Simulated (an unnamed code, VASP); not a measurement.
# What PBE and r²SCAN cost for RuCN3

The system is a crystal of composition RuCN3. A run at the r²SCAN level (5 atoms, 12×12×12 k mesh) finished in 15 min in VASP, with 1 MPI rank on an Intel Xeon Platinum 8259CL (Cascade Lake).

Starting cell: 5 atoms, space group R3m, edges of 4.011 Å, angles of 83°, 12.64 Å³ per atom. Relaxation of cell and atoms, computed with the unnamed code. Further output: populations. Settings: plane waves to 420 eV with PAW; a 6×6×6 k mesh; spin-polarised; PBE. Result: relaxed volume 12.64 Å³/atom, no gap.

Another cell: 5 atoms, space group R3m, edges of 4.035 Å, angles of 80.5°, 12.65 Å³ per atom. Single point with forces and stress, run with VASP 6.6.1. Settings: plane waves to 660 eV with PAW (C, N, Ru_pv); a 12×12×12 k mesh; no spin polarisation. r²SCAN took 15 min with 1 MPI rank on an Intel Xeon Platinum 8259CL (Cascade Lake). Result: no gap, pressure −3.1 GPa, largest force 0.150 eV/Å.

The time of r²SCAN includes a first step with PBE, which took 4.4 min.

Each step of the r²SCAN run was launched with `mpirun -np 1 vasp_std > vasp.out`.

Each time is the wall time of a single run on a shared host, where other jobs can slow it. Some runs may not have reached the lowest state. Results belong to these settings; their convergence is not shown here.
